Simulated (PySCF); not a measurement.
# CH3AtF2: results and run times by method

CH3AtF2 has 7 atoms, and is taken here as neutral and with spin multiplicity 1. A run at the B3LYP level (83 basis functions) finished in 3.6 s in PySCF, on 2 threads of an Arm Neoverse V1, building on an earlier run. Every run below took under ten seconds.

Neighbour distances: At–F 2.13 Å, C–At 2.26 Å, C–H 1.10 Å. Single points with forces, computed with PySCF 2.14.0. Settings: At def2-SVP with ECP60, C def2-SVP, H def2-SVP, F def2-SVP (83 functions); density fitting; started from an earlier run. Hardware for each run: 2 threads of an Arm Neoverse V1.

| Method | Energy (hartree) | HOMO–LUMO gap (eV) | Dipole (D) | Wall time |
| --- | --- | --- | --- | --- |
| BLYP | −501.74279 | 3.28 | 1.02 | 3.8 s |
| r²SCAN | −501.82297 | 3.88 | 1.20 | 5.5 s |
| B3LYP | −501.89887 | 5.16 | 1.18 | 3.6 s |
| CAM-B3LYP | −501.71852 | 8.03 | 1.24 | 4.6 s |

No ratio to BLYP is drawn for r²SCAN, B3LYP or CAM-B3LYP, because of a start from an earlier run.

The B3LYP run was launched with `OMP_NUM_THREADS=2 python run.py`.

Times are wall-clock times, each measured once on a shared host, where other jobs can slow it. The results hold for the settings shown, and need not be converged.
